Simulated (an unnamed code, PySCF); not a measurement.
# How long does CCSD(T) take for C6H7FN?

C6H7FN (SMILES C[n+]1ccc(F)cc1) has 15 atoms, and is taken here with a charge of +1 and with spin multiplicity 1. A run at the CCSD(T)/def2-SVP level (147 basis functions) needed 41 s in the unnamed code, on 4 threads of an Arm Neoverse V1.

Neighbour distances: C–F 1.31 Å, C–N 1.36 to 1.48 Å, C–C 1.38 to 1.40 Å, C–H 1.09 to 1.10 Å. Single points, run with the unnamed code. Each one ran with 4 threads of an Arm Neoverse V1.

| Method | Basis | Energy (hartree) | Correlation energy (hartree) | Wall time | Notes |
| --- | --- | --- | --- | --- | --- |
| MP2 | def2-TZVPP (346 functions) | −386.48104 | −1.38403 | 13 s | 8 frozen orbitals |
| CCSD(T) | def2-SVP (147 functions) | −385.87137 | −1.21448 | 41 s | 8 frozen orbitals |

No cost ratio is given, since the runs differ in settings.

Another geometry was used too. Neighbour distances: C–F 1.31 Å, C–N 1.34 to 1.45 Å, C–C 1.37 to 1.40 Å, C–H 1.08 to 1.09 Å. NMR calculation with field gradients, computed with PySCF 2.14.0 (with in-house routines). Settings: pcSseg-1 (171 functions); density fitting; PBE0. Result: mean C shielding 54.4 ppm, mean H shielding 24.93 ppm, HOMO–LUMO gap 6.77 eV.

Another geometry was used too. Neighbour distances: C–F 1.31 Å, C–N 1.34 to 1.45 Å, C–C 1.38 to 1.39 Å, C–H 1.08 to 1.09 Å. Single point, computed with the unnamed code. Settings: def2-SVP (147 functions); no search from other starts. r²SCAN-D4 took 2.0 s on 4 threads of an Arm Neoverse V1. Result: energy −386.70460 hartree.

The CCSD(T)/def2-SVP run was launched with `dft run input.yaml --threads 4 --pin off --max-ram 7830MiB --events-out events.jsonl --progress --plain --runs-dir runs`.

Each time is the wall time of a single run on a shared host, where other jobs can slow it. The unnamed code was a development build of December 2026, and later builds may differ in speed. Unless noted, its times include a search for a lower state from other starts. Results belong to these settings; their convergence is not shown here.
